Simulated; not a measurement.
What HF and r²SCAN cost for BGeSiH6F

BGeSiH6F (SMILES F[SiH+][BH2-][GeH3]) has 10 atoms, and is taken here as neutral and with spin multiplicity 1. A run at the r²SCAN-D4/def2-SVP level (108 basis functions) took 1.7 s, on 2 threads of an Arm Neoverse V2. Every run below took under ten seconds.

Neighbour distances include: B–Ge 2.10 Å, Si–F 1.62 Å, B–Si 1.91 Å, Ge–H 1.51 to 1.52 Å. Single points, computed with an electronic-structure code. Hardware for each run: 2 threads of an Arm Neoverse V2.

Method     Basis                     Energy (hartree)  Wall time  Notes
r²SCAN-D4  def2-SVP (108 functions)  −2494.24638       1.7 s      no search from other starts
HF         STO-3G (43 functions)     −2463.23958       0.16 s

No cost ratio is given, since the runs differ in settings.

The r²SCAN-D4/def2-SVP run was launched with:
    dft run input.yaml --threads 2 --pin off --max-ram 4350MiB --events-out events.jsonl --progress --plain --runs-dir runs

Each time is the wall time of a single run on a shared host, where other jobs can slow it. The program was a development build of December 2026, and later builds may differ in speed. Unless noted, its times include a search for a lower state from other starts. The results hold for the settings shown, and need not be converged.
